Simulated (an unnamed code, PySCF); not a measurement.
# The cost of calculations on C3H10N2OSi

C3H10N2OSi (SMILES CC(=O)N(C)[SiH2]N) has 17 atoms, and is taken here as neutral and with spin multiplicity 1.

Neighbour distances include: Si–N 1.72 to 1.75 Å, C–O 1.22 Å, C–N 1.36 to 1.45 Å, C–C 1.51 Å. Single points, computed with the unnamed code. Hardware for each run: 4 threads of an Arm Neoverse V1.
- r²SCAN-D4 (def2-SVP, 152 functions; no search from other starts): 2.4 s; energy −594.10408 hartree
- HF (STO-3G, 49 functions): 0.22 s; energy −584.99508 hartree

No cost ratio is given, since the runs differ in settings.

Another geometry was used too. Neighbour distances include: Si–N 1.73 to 1.77 Å, C–O 1.22 Å, C–N 1.35 to 1.44 Å, C–C 1.51 Å. NMR calculation with field gradients, run with PySCF 2.14.0 (with in-house routines). Settings: pcSseg-1 (176 functions); density fitting; PBE0. Result: mean C shielding 108.3 ppm, mean H shielding 29.14 ppm, HOMO–LUMO gap 7.48 eV.

The r²SCAN-D4/def2-SVP run was launched with `dft run input.yaml --threads 4 --pin off --max-ram 7830MiB --events-out events.jsonl --progress --plain --runs-dir runs`.

Times are wall-clock times, each measured once on a host shared with other jobs, which makes it rough. The unnamed code was a development build of December 2026, and later builds may differ in speed. Unless noted, its times include a search for a lower state from other starts. Results belong to these settings; their convergence is not shown here.
